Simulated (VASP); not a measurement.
# RbMnO4 at 2 levels of theory: results, times and hardware

The system is a periodic cell of composition RbMnO4. A run at the r²SCAN+U level (24 atoms, 3×4×3 k mesh) finished in 6.3 min in VASP, on one NVIDIA H100 GPU and 4 MPI ranks on an AMD EPYC 7R13 (Zen 3).

Cell: 24 atoms, space group Pnma, edges of 9.541, 5.739 and 7.636 Å, angles of 90°, 17.42 Å³ per atom. Single points with forces and stress, computed with VASP 6.6.1. Settings: a 3×4×3 k mesh; no spin polarisation.

| Method | Basis | Gap (eV) | Pressure (GPa) | Largest force (eV/Å) | Wall time | Hardware | Notes |
| --- | --- | --- | --- | --- | --- | --- | --- |
| PBE | PAW (Mn_pv, O, Rb_sv), 520 eV | 2.09 | 3.1 | 0.700 | 11 min | 1 × NVIDIA H100 + 1 MPI rank, AMD EPYC 7R13 (Zen 3) | also field gradients |
| r²SCAN+U | PAW (Mn_pv, O, Rb_sv), 660 eV | 2.37 | −0.9 | 0.291 | 6.3 min | 1 × NVIDIA H100 + 4 MPI ranks, AMD EPYC 7R13 (Zen 3) | U = 2.7 eV on Mn |

No cost ratio is given, since the runs differ in hardware and settings. The time of r²SCAN+U includes a first step with PBE, which took 3.7 min. A busy host probably lengthened the run of PBE.

Each step of the r²SCAN+U run was launched with `mpirun -np 4 vasp_std > vasp.out`.

Times are wall-clock times, each measured once on a shared host, where other jobs can slow it. Other jobs may have used the GPU too. Gaps are read on the k mesh, which can miss the band edges. The results hold for the settings shown, and need not be converged.
